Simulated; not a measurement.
# BH3S2O at 6 levels of theory: results, times and hardware

BH3S2O has 7 atoms, and is taken here as neutral and with spin multiplicity 1. A run at the CCSD(T)/def2-TZVPP level (188 basis functions) took 48 s, on 2 threads of an Arm Neoverse V2.

Neighbour distances: B–S 1.68 to 1.81 Å, B–O 1.62 Å, S–H 1.34 Å, O–H 0.97 to 0.98 Å. Single points, computed with an electronic-structure code. Settings: def2-TZVPP (188 functions). Each run used 2 threads of an Arm Neoverse V2.

| Method | Energy (hartree) | Correlation energy (hartree) | HOMO–LUMO gap (eV) | Wall time | Notes |
| --- | --- | --- | --- | --- | --- |
| PBE-D4 | −897.92604 | – | – | 1.6 s |  |
| r²SCAN-D4 | −898.27620 | – | – | 3.6 s |  |
| B3LYP-D4 | −898.42850 | – | – | 2.6 s |  |
| PBE0-D4 | −897.99276 | – | 5.77 | 2.5 s |  |
| ωB97M-V | −898.30147 | – | – | 8.0 s |  |
| CCSD(T) | −897.23912 | −0.77331 | – | 48 s | 12 frozen orbitals |

On like hardware and at like settings, r²SCAN-D4 took about 2.2 times as long as PBE-D4, ωB97M-V about 4.9 times and CCSD(T) about 29 times.

The CCSD(T) run was launched with `dft run in.yaml --threads 2 --pin off --events-out ev --progress --plain --max-ram 4352MiB`.

Each time is the wall time of a single run on a shared host, where other jobs can slow it. The times of the program are those of a development build of December 2026. Unless noted, its times include a search for a lower state from other starts. Results belong to these settings; their convergence is not shown here.
